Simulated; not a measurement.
# C7H3NS: results and run times by method

C7H3NS (SMILES C#Cc1cc(C#N)cs1) has 12 atoms, and is taken here as neutral and with spin multiplicity 1. A run at the CCSD(T)/def2-SVP level (145 basis functions) finished in 2.2 min, on 2 threads of an AMD EPYC (Zen 3).

Neighbour distances: C–S 1.72 to 1.76 Å, C–N 1.17 Å, C–C 1.23 to 1.43 Å, C–H 1.08 to 1.10 Å. Single points, computed with an electronic-structure code. Hardware for each run: 2 threads of an AMD EPYC (Zen 3).

| Method | Basis | Energy (hartree) | Correlation energy (hartree) | HOMO–LUMO gap (eV) | Dipole (D) | Wall time | Notes |
| --- | --- | --- | --- | --- | --- | --- | --- |
| PBE0 | def2-SVPD (211 functions) | −720.52792 | – | 5.10 | 4.09 | 30 s | also forces |
| MP2 | def2-TZVPP (332 functions) | −720.26656 | −1.43487 | – | – | 47 s | 13 frozen orbitals |
| CCSD(T) | def2-SVP (145 functions) | −719.60017 | −1.26871 | – | – | 2.2 min | 13 frozen orbitals |

No ratio to PBE0/def2-SVPD is drawn for MP2/def2-TZVPP or CCSD(T)/def2-SVP, since the runs differ in settings.

Another geometry was used too. Neighbour distances: C–S 1.71 to 1.75 Å, C–N 1.15 Å, C–C 1.20 to 1.42 Å, C–H 1.05 to 1.08 Å. Single point, computed with an electronic-structure code. Settings: def2-SVP (145 functions); no search from other starts. r²SCAN-D4 took 8.4 s on 2 threads of an AMD EPYC (Zen 3). Result: energy −720.81946 hartree, HOMO–LUMO gap 3.81 eV.

The CCSD(T)/def2-SVP run was launched with `dft run input.yaml --threads 2 --pin off --max-ram 5220MiB --events-out events.jsonl --progress --plain --runs-dir runs`.

Times are wall-clock times, each measured once on a shared host, where other jobs can slow it. The times of the program are those of a development build of December 2026. Unless noted, its times include a search for a lower state from other starts. Results belong to these settings; their convergence is not shown here.
